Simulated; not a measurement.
# The cost of calculations on C5H3ClOS

C5H3ClOS (SMILES O=c1ccsc(Cl)c1) has 11 atoms, and is taken here as neutral and with spin multiplicity 1. A run at the CCSD(T)/def2-SVP level (135 basis functions) took 21 s, on 4 threads of an Arm Neoverse V1.

Neighbour distances include: C–Cl 1.73 Å, C–S 1.73 to 1.74 Å, C–O 1.23 Å, C–C 1.35 to 1.47 Å. Single points, computed with an electronic-structure code. Each one ran with 4 threads of an Arm Neoverse V1.

| Method | Basis | Energy (hartree) | Correlation energy (hartree) | Wall time | Notes |
| --- | --- | --- | --- | --- | --- |
| MP2 | def2-TZVPP (312 functions) | −1124.43219 | −1.36453 | 9.0 s | 16 frozen orbitals |
| CCSD(T) | def2-SVP (135 functions) | −1123.63759 | −1.17665 | 21 s | 16 frozen orbitals |

No ratio is drawn from the two times, since the runs differ in settings.

Another geometry was used too. Neighbour distances include: C–Cl 1.73 Å, C–S 1.73 to 1.74 Å, C–O 1.22 Å, C–C 1.34 to 1.46 Å. Single point, computed with an electronic-structure code. Settings: def2-SVP (135 functions); no search from other starts. r²SCAN-D4 took 1.9 s on 4 threads of an Arm Neoverse V1. Result: energy −1125.26019 hartree.

The CCSD(T)/def2-SVP run was launched with `dft run input.yaml --threads 4 --pin off --max-ram 7830MiB --events-out events.jsonl --progress --plain --runs-dir runs`.

Times are wall-clock times, each measured once on a host shared with other jobs, which makes it rough. The program was a development build of December 2026, and later builds may differ in speed. Unless noted, its times include a search for a lower state from other starts. Results belong to these settings; their convergence is not shown here.
